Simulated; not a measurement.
# Timings for Mg3O3: PBE, PBE0 and more

Mg3O3 has 6 atoms, and is taken here as neutral and with spin multiplicity 3, which need not be its ground state. A run at the PBE0-D4/def2-TZVP level (189 basis functions) took 5.5 s, on 4 threads of an Arm Neoverse V2.

Neighbour distances: Mg–Mg 2.56 to 2.81 Å, Mg–O 1.87 to 2.04 Å, O–O 1.54 Å. Single points, computed with an electronic-structure code. Settings: def2-TZVP (189 functions); unrestricted; no search from other starts. Each run used 4 threads of an Arm Neoverse V2.

| Method | Energy (hartree) | Wall time | Notes |
| --- | --- | --- | --- |
| PBE-D4 | −825.44825 | 3.2 s | started from an earlier run |
| r²SCAN-D4 | −825.86378 | 9.0 s | started from an earlier run |
| PBE0-D4 | −825.47964 | 5.5 s |  |

No ratio to PBE-D4 is drawn for r²SCAN-D4 or PBE0-D4, because of different settings or a start from an earlier run.

The PBE0-D4 run was launched with `dft run in.yaml --threads 4 --pin off --events-out ev --progress --plain --max-ram 3916MiB`.

Times are wall-clock times, each measured once on a shared host, where other jobs can slow it. The program was a development build of December 2026, and later builds may differ in speed. Results belong to these settings; their convergence is not shown here.
